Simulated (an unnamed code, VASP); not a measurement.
# MnO2: results and run times by method

The system is a crystal of composition MnO2. A run at the r²SCAN level (6 atoms, 4×4×4 k mesh) finished in 11 min in VASP, with 1 MPI rank on an Intel Xeon Platinum 8488C (Sapphire Rapids).

Starting cell: 3 atoms, space group Immm, edges of 3.503 Å, angles of 118.1°, 111° and 99.8°, 10.75 Å³ per atom. Relaxation of cell and atoms, run with the unnamed code. Further output: populations. Settings: plane waves to 420 eV with PAW; a 5×5×5 k mesh; spin-polarised; PBE. Result: relaxed volume 9.22 Å³/atom, no gap, net moment 3.00 μB.

Another cell: 6 atoms, space group Immm, edges of 5.461, 5.461 and 4.641 Å, angles of 94.3°, 94.3° and 129.7°, 17.47 Å³ per atom. Single point with forces, stress and populations, run with VASP 6.6.1. Settings: plane waves to 520 eV with PAW (Mn_pv, O); a 4×4×4 k mesh; spin-polarised. r²SCAN took 11 min with 1 MPI rank on an Intel Xeon Platinum 8488C (Sapphire Rapids). Result: no gap, pressure −20.5 GPa, largest force 3.740 eV/Å, net moment 6.00 μB.

The forces show that the atoms are well away from equilibrium. The time of r²SCAN includes a first step with PBE, which took 4.3 min.

Each step of the r²SCAN run was launched with `mpirun -np 1 vasp_std > vasp.out`.

Each time is the wall time of a single run on a shared host, where other jobs can slow it. The unnamed code was a development build of December 2026. The 5×5×5 mesh is coarse, and a denser one would cost more. The results hold for the settings shown, and need not be converged.
